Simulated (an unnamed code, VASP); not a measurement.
# Li2MgSnSe4: PBEsol and r²SCAN

The system is a crystal of composition Li2MgSnSe4. A relaxation of cell and atoms at the r²SCAN+rVV10 level (8 atoms, 6×6×6 k mesh) finished in 86 s in the unnamed code, on 4 threads of an Arm Neoverse V1.

Starting cell: 8 atoms, space group I-4, edges of 7.122 Å, angles of 130.7°, 130.7° and 72.3°, 25.40 Å³ per atom. Relaxation of cell and atoms, computed with the unnamed code. Settings: plane waves to 500 eV with PAW; a 6×6×6 k mesh; no spin polarisation. r²SCAN+rVV10 took 86 s on 4 threads of an Arm Neoverse V1. Result: relaxed volume 25.40 Å³/atom, gap 2.28 eV.

The cell is the same as at the start above. Single point with forces and stress, run with VASP 6.6.1. Settings: plane waves to 750 eV with PAW (Li_sv, Mg, Se, Sn_d); a 6×6×6 k mesh; no spin polarisation; PBEsol. Result: gap 1.77 eV, pressure 0.0 GPa, largest force 0.011 eV/Å.

The r²SCAN+rVV10 run was launched with `dft run input.yaml --threads 4 --pin off --max-ram 4608MiB --backend cpu --events-out ev --progress --plain --runs-dir out`.

Times are wall-clock times, each measured once on a shared host, where other jobs can slow it. The unnamed code was a development build of December 2026, and later builds may differ in speed. Gaps are read on the k mesh, which can miss the band edges. The results hold for the settings shown, and need not be converged.
